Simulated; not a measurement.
The cost of calculations on BaSe3

The system is a crystal of composition BaSe3. A relaxation of cell and atoms at the r²SCAN level (8 atoms, 4×4×6 k mesh) needed 4.3 min, on 1 thread of an Arm Neoverse V2. Every run below took under five minutes.

Starting cell: 8 atoms, space group P-42_1m, edges of 7.386, 7.386 and 4.297 Å, angles of 90°, 29.30 Å³ per atom. Relaxations of cell and atoms, run with an electronic-structure code. Settings: a 4×4×6 k mesh; no spin polarisation. Each one ran with 1 thread of an Arm Neoverse V2.

Method  Basis        Relaxed volume (Å³/atom)  Gap (eV)  Wall time
PBE     PAW, 420 eV  29.19                     0.99      2.5 min
r²SCAN  PAW, 500 eV  28.97                     1.34      4.3 min

No ratio is drawn from the two times, since the runs differ in settings.

The r²SCAN run was launched with:
    dft run input.yaml --threads 1 --pin off --max-ram 2560MiB --backend cpu --events-out ev --progress --plain --runs-dir out

Each time is the wall time of a single run on a shared host, where other jobs can slow it. The program was a development build of December 2026, and later builds may differ in speed. Gaps are read on the k mesh, which can miss the band edges. Results belong to these settings; their convergence is not shown here.
